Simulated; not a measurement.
What PBE and CCSD(T) cost for HSO

HSO has 3 atoms, and is taken here as neutral and with spin multiplicity 4, which need not be its ground state. A run at the CCSD(T)/def2-QZVPP level (157 basis functions) needed 23 s, on 4 threads of an Arm Neoverse V1.

Neighbour distances: S–O 1.50 Å, S–H 1.37 Å. Single points, run with an electronic-structure code. Settings: unrestricted.

Method   Basis                       Energy (hartree)  Correlation energy (hartree)  Wall time  Hardware                                            Notes
BLYP     def2-QZVPP (157 functions)  −473.83856        –                             5.5 s      1 thread, Arm Neoverse V1
PBE      def2-QZVPP (157 functions)  −473.59891        –                             5.0 s      1 thread, Arm Neoverse V1
B97M-V   def2-QZVPP (157 functions)  −473.70347        –                             18 s       1 thread, Arm Neoverse V1
r²SCAN   def2-QZVPP (157 functions)  −473.77749        –                             12 s       1 thread, Arm Neoverse V1
HF       def2-QZVPP (157 functions)  −472.80788        –                             8.0 s      1 thread, Arm Neoverse V1
B3LYP    def2-QZVPP (157 functions)  −473.85401        –                             5.5 s      1 thread, Arm Neoverse V1
PBE0     def2-QZVPP (157 functions)  −473.61636        –                             6.0 s      1 thread, Arm Neoverse V1
ωB97M-V  def2-QZVPP (157 functions)  −473.78104        –                             18 s       1 thread, Arm Neoverse V1
B2PLYP   def2-QZVPP (157 functions)  −473.66390        –                             10 s       1 thread, Arm Neoverse V1                           6 frozen orbitals
CCSD(T)  def2-TZVPP (87 functions)   −473.20413        −0.41495                      5.5 s      1 × NVIDIA H100 + 2 threads, AMD EPYC 7R13 (Zen 3)  6 frozen orbitals
CCSD(T)  def2-QZVPP (157 functions)  −473.25513        −0.44724                      23 s       4 threads, Arm Neoverse V1                          6 frozen orbitals

No ratio to PBE/def2-QZVPP is drawn for the higher levels, because of different hardware or settings or searches for a lower state. The T1 diagnostic reaches 0.054, so coupled cluster is less dependable here than usual.

The CCSD(T)/def2-QZVPP run was launched with:
    dft run in.yaml --threads 4 --pin off --events-out ev --progress --plain --max-ram 9574MiB

Times are wall-clock times, each measured once on a shared host, where other jobs can slow it. Other jobs may have used the GPU too. The times of the program are those of a development build of December 2026. Unless noted, its times include a search for a lower state from other starts. The results hold for the settings shown, and need not be converged.
